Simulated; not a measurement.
# The cost of calculations on CCuFO2

CCuFO2 has 5 atoms, and is taken here as neutral and with spin multiplicity 3, which need not be its ground state. A run at the CCSD(T)/def2-SVP level (87 basis functions) took 83 s, on 1 thread of an Arm Neoverse V1.

Neighbour distances: Cu–O 2.07 Å, Cu–C 2.37 Å, C–F 1.31 Å, C–O 1.25 Å. Single points, run with an electronic-structure code. Settings: unrestricted. Each run used 1 thread of an Arm Neoverse V1.

| Method | Basis | Energy (hartree) | Correlation energy (hartree) | Wall time | Notes |
| --- | --- | --- | --- | --- | --- |
| MP2 | def2-TZVPP (188 functions) | −1927.70119 | −1.56476 | 83 s | 9 frozen orbitals |
| CCSD(T) | def2-SVP (87 functions) | −1926.52226 | −0.97860 | 83 s | 9 frozen orbitals |

No ratio is drawn from the two times, since the runs differ in settings.

The CCSD(T)/def2-SVP run was launched with `dft run input.yaml --threads 1 --pin off --max-ram 2610MiB --events-out events.jsonl --progress --plain --runs-dir runs`.

Each time is the wall time of a single run on a shared host, where other jobs can slow it. The times of the program are those of a development build of December 2026. Unless noted, its times include a search for a lower state from other starts. The results hold for the settings shown, and need not be converged.
